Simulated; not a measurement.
# The cost of calculations on BSiH5Cl

BSiH5Cl has 8 atoms, and is taken here as neutral and with spin multiplicity 2. A geometry optimisation at the B3LYP/6-31G* level (63 basis functions) finished in 52 s, on 1 thread of an Arm Neoverse V2. Every run below took under five minutes.

Neighbour distances at the start: Si–Cl 2.12 Å, Si–H 1.48 Å, B–H 1.19 Å. No bond of normal length joins BH2 and SiH3Cl, which come within 3.06 Å. Geometry optimisation, computed with an electronic-structure code. Settings: 6-31G* (63 functions); unrestricted. B3LYP took 52 s on 1 thread of an Arm Neoverse V2. Result: energy −777.47100 hartree, dipole 3.48 D.

Neighbour distances at the start: Si–Cl 2.12 Å, Si–H 1.49 Å, B–H 1.20 Å. No bond of normal length joins BH2 and SiH3Cl, which come within 3.06 Å. Geometry optimisation, computed with an electronic-structure code. Settings: 6-31G* (63 functions); unrestricted. PBE took 75 s on 1 thread of an Intel Xeon Platinum 8259CL (Cascade Lake). Result: energy −777.05520 hartree, dipole 0.59 D.

The B3LYP run was launched with `dft run input.yaml --threads 1 --pin off --max-ram 2048MiB --backend cpu --events-out ev --progress --plain --runs-dir out`.

Each time is the wall time of a single run on a shared host, where other jobs can slow it. The times of the program are those of a development build of December 2026. Unless noted, its times include a search for a lower state from other starts. Results belong to these settings; their convergence is not shown here.
